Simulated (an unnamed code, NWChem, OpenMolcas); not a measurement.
# The cost of calculations on CH3F2Si

CH3F2Si (SMILES C[Si](F)F) has 7 atoms, and is taken here as neutral and with spin multiplicity 2. A run at the CCSD(T)/def2-SVP level (75 basis functions) took 13 s in the unnamed code, on 1 thread of an Arm Neoverse V2.

Neighbour distances: Si–F 1.62 Å, Si–C 1.87 Å, C–H 1.10 Å. Single points, computed with the unnamed code. Settings: def2-TZVP (148 functions); unrestricted. Hardware for each run: 1 thread of an Intel Xeon 6975P-C (Granite Rapids).

| Method | Energy (hartree) | Correlation energy (hartree) | Wall time | Notes |
| --- | --- | --- | --- | --- |
| PBE | −528.90390 | – | 2.8 s |  |
| SVWN5 | −526.50382 | – | 1.3 s |  |
| r²SCAN | −529.17013 | – | 6.6 s |  |
| HF | −527.64853 | – | 1.8 s |  |
| B3LYP | −529.32267 | – | 3.6 s |  |
| PBE0-D4 | −528.93998 | – | 3.6 s |  |
| ωB97M-V | −529.20532 | – | 10 s |  |
| B2PLYP | −529.03605 | – | 6.0 s | 8 frozen orbitals |
| MP2 | −528.41230 | −0.76377 | 2.7 s | 8 frozen orbitals |
| RPA@PBE | −528.79770 | −1.20292 | 4.5 s | 8 frozen orbitals |

No ratio to PBE is drawn for the higher levels, because of different settings or searches for a lower state.

Another geometry was used too. Neighbour distances: Si–F 1.64 Å, Si–C 1.88 Å, C–H 1.11 Å. Single point, run with the unnamed code. Settings: def2-SVP (75 functions); unrestricted. CCSD(T) (8 frozen orbitals) took 13 s on 1 thread of an Arm Neoverse V2. Result: energy −527.86020 hartree, correlation energy −0.62973 hartree.

Another geometry was used too. Neighbour distances: Si–F 1.60 Å, Si–C 1.86 Å, C–H 1.09 Å. Single points, computed with OpenMolcas 26.06. Settings: 6-311+G** (114 functions); unrestricted. Each one ran with 1 thread of an Intel Xeon Platinum 8375C (Ice Lake).

| Method | Energy (hartree) | Dipole (D) | Notes |
| --- | --- | --- | --- |
| PBE | −528.85856 | 2.32 | also forces |
| r²SCAN | −529.12279 | 2.35 |  |
| HF | −527.59568 | 2.60 | also forces |
| PBE0 | −528.88954 | 2.43 | also forces |

The geometry is the same as just above. Single points with forces, run with NWChem 7.3.0. Settings: 6-311+G** (114 functions); unrestricted.

| Method | Energy (hartree) | Correlation energy (hartree) | Dipole (D) | Notes |
| --- | --- | --- | --- | --- |
| PBE | −528.85856 | – | 2.32 |  |
| HF | −527.59568 | – | 2.60 |  |
| B3LYP | −529.27680 | – | 2.42 |  |
| MP2 | −528.24071 | −0.64502 | – | 8 frozen orbitals |

No ratio to PBE is drawn for B3LYP or MP2, since the runs differ in hardware or settings.

The CCSD(T)/def2-SVP run was launched with `dft run input.yaml --threads 1 --pin off --max-ram 2610MiB --events-out events.jsonl --progress --plain --runs-dir runs`.

Times are wall-clock times, each measured once on a shared host, where other jobs can slow it. The times of the unnamed code are those of a development build of December 2026. Unless noted, its times include a search for a lower state from other starts. Results belong to these settings; their convergence is not shown here.
